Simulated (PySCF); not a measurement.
C4H8GeO3S at 2 levels of theory: results, times and hardware

C4H8GeO3S (SMILES O=S(=O)(O)C1=C[CH2][GeH2][CH2]1) has 17 atoms, and is taken here as neutral and with spin multiplicity 1. An NMR calculation at the PBE0/pcSseg-1 level (224 basis functions) finished in 81 s in PySCF, on 1 thread of an Arm Neoverse N1. Every run below took under five minutes.

Neighbour distances include: Ge–C 1.98 Å, S–O 1.44 to 1.63 Å, C–S 1.76 Å, C–C 1.34 to 1.50 Å. NMR calculations, run with PySCF 2.14.0 (with in-house routines). Settings: pcSseg-1 (224 functions); density fitting. Each one ran with 1 thread of an Arm Neoverse N1.

Method     Mean C shielding (ppm)  Mean H shielding (ppm)  HOMO–LUMO gap (eV)  Wall time  Notes
CAM-B3LYP  97.6                    27.85                   9.58                1.8 min
PBE0       100.4                   27.49                   7.07                81 s       continuum solvent, methanol

No ratio is drawn from the two times, since the runs differ in settings.

Each time is the wall time of a single run on a shared host, where other jobs can slow it. The results hold for the settings shown, and need not be converged.
